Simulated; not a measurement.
The cost of calculations on MgCd9Te10

The system is an interface cell of composition MgCd9Te10. A run at the HSE06 level (20 atoms, 4×4×1 k mesh) needed 45 s, on one NVIDIA GB300 GPU and 8 threads of an Arm Neoverse V2. Every run below took under a minute.

Cell: 20 atoms, edges of 4.589, 4.589 and 32.366 Å, angles of 90°. Single point with forces, populations and analysis of states, run with an electronic-structure code. Settings: plane waves to 420 eV with PAW; a 4×4×1 k mesh; no spin polarisation. HSE06 took 45 s on one NVIDIA GB300 GPU and 8 threads of an Arm Neoverse V2. Result: gap 1.75 eV, largest force 0.133 eV/Å.

Another structure of this composition, at the start: 20 atoms, edges of 4.589, 4.589 and 32.402 Å, angles of 90°. Relaxation of the atoms and part of the cell, run with an electronic-structure code. Further output: populations. Settings: plane waves to 420 eV with PAW; a 6×6×1 k mesh; no spin polarisation. PBEsol took 14 s on one NVIDIA GB300 GPU and 8 threads of an Arm Neoverse V2. Result: gap 0.78 eV.

Times are wall-clock times, each measured once on a shared host, where other jobs can slow it. Other jobs may have used the GPU too. The program was a development build of December 2026, and later builds may differ in speed. Gaps lie between the cell's highest filled and lowest empty level on the k mesh. Results belong to these settings; their convergence is not shown here.
